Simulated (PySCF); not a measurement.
# The cost of calculations on C2H5BF2O2Si

C2H5BF2O2Si has 13 atoms, and is taken here as neutral and with spin multiplicity 1. An NMR calculation at the PBE0/pcSseg-1 level (168 basis functions) finished in 19 s in PySCF, on 1 thread of an Arm Neoverse V1. Every run below took under five minutes.

Neighbour distances include: Si–O 1.81 Å, B–Si 2.06 Å, C–O 1.25 to 1.28 Å, B–F 1.36 Å. NMR calculations, run with PySCF 2.14.0 (with in-house routines). Settings: density fitting. Each one ran with 1 thread of an Arm Neoverse V1.

| Method | Basis | Mean C shielding (ppm) | Mean H shielding (ppm) | HOMO–LUMO gap (eV) | Wall time | Notes |
| --- | --- | --- | --- | --- | --- | --- |
| KT3 | pcSseg-2 (365 functions) | 80.7 | 28.13 | 4.12 | 95 s |  |
| PBE0 | pcSseg-1 (168 functions) | 77.7 | 27.96 | 6.41 | 19 s | also field gradients |

No cost ratio is given, since the runs differ in settings.

Times are wall-clock times, each measured once on a shared host, where other jobs can slow it. Results belong to these settings; their convergence is not shown here.
